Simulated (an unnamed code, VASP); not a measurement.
# The cost of calculations on YbN

The system is a crystal of composition YbN. A run at the r²SCAN level (2 atoms, 12×12×12 k mesh) needed 23 min in VASP, with 1 MPI rank on an AMD EPYC (Zen 5).

Cell: 2 atoms, space group P-6m2, edges of 3.314, 3.314 and 3.009 Å, angles of 90°, 90° and 120°, 14.31 Å³ per atom. Single points with forces, stress and populations, run with VASP 6.6.1. Settings: a 12×12×12 k mesh; spin-polarised. Each one ran with 1 MPI rank on an AMD EPYC (Zen 5).
- LDA (plane waves to 600 eV with PAW (N, Yb)): 5.1 min; no gap, pressure −9.5 GPa, net moment 0.78 μB
- PBEsol (plane waves to 600 eV with PAW (N, Yb)): 5.5 min; no gap, pressure −5.7 GPa, net moment 0.87 μB
- r²SCAN (plane waves to 800 eV with PAW (N, Yb)): 23 min; no gap, pressure −2.9 GPa, net moment 0.96 μB

No ratio to LDA is drawn for r²SCAN, since the runs differ in settings. The time of r²SCAN includes a first step with PBE, which took 6.1 min.

Starting cell: 2 atoms, space group P-6m2, edges of 3.311, 3.311 and 3.007 Å, angles of 90°, 90° and 120°, 14.28 Å³ per atom. Relaxation at fixed volume, run with the unnamed code. Further output: populations. Settings: plane waves to 500 eV with PAW; a 12×12×12 k mesh; spin-polarised. r²SCAN result: no gap, net moment 0.96 μB.

Each step of the r²SCAN (VASP) run was launched with `mpirun -np 1 vasp_std > vasp.out`.

Times are wall-clock times, each measured once on a host shared with other jobs, which makes it rough. The unnamed code was a development build of December 2026. The results hold for the settings shown, and need not be converged.
